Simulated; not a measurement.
# Timings for B5As2: PBE and r²SCAN

The system is a crystal of composition B5As2. A run at the r²SCAN level (7 atoms, 12×12×4 k mesh) finished in 3.7 min, on 1 thread of an Arm Neoverse V2. Every run below took under five minutes.

Cell: 7 atoms, space group C2/m, edges of 3.332, 3.332 and 8.428 Å, angles of 93.2°, 93.2° and 56.5°, 11.12 Å³ per atom. Single points with forces, stress, bands on a path, DOS, Bader charges, populations and fields on a grid, computed with an electronic-structure code. Settings: a 12×12×4 k mesh; no spin polarisation. Each one ran with 1 thread of an Arm Neoverse V2.

| Method | Basis | Gap (eV) | Pressure (GPa) | Largest force (eV/Å) | Wall time |
| --- | --- | --- | --- | --- | --- |
| PBE | PAW, 420 eV | none | 0.0 | 0.001 | 2.5 min |
| r²SCAN | PAW, 500 eV | none | −1.6 | 0.228 | 3.7 min |

No ratio is drawn from the two times, since the runs differ in settings.

The r²SCAN run was launched with `dft run input.yaml --threads 1 --pin off --max-ram 2560MiB --backend cpu --events-out ev --progress --plain --runs-dir out`.

Each time is the wall time of a single run on a host shared with other jobs, which makes it rough. The times of the program are those of a development build of December 2026. The results hold for the settings shown, and need not be converged.
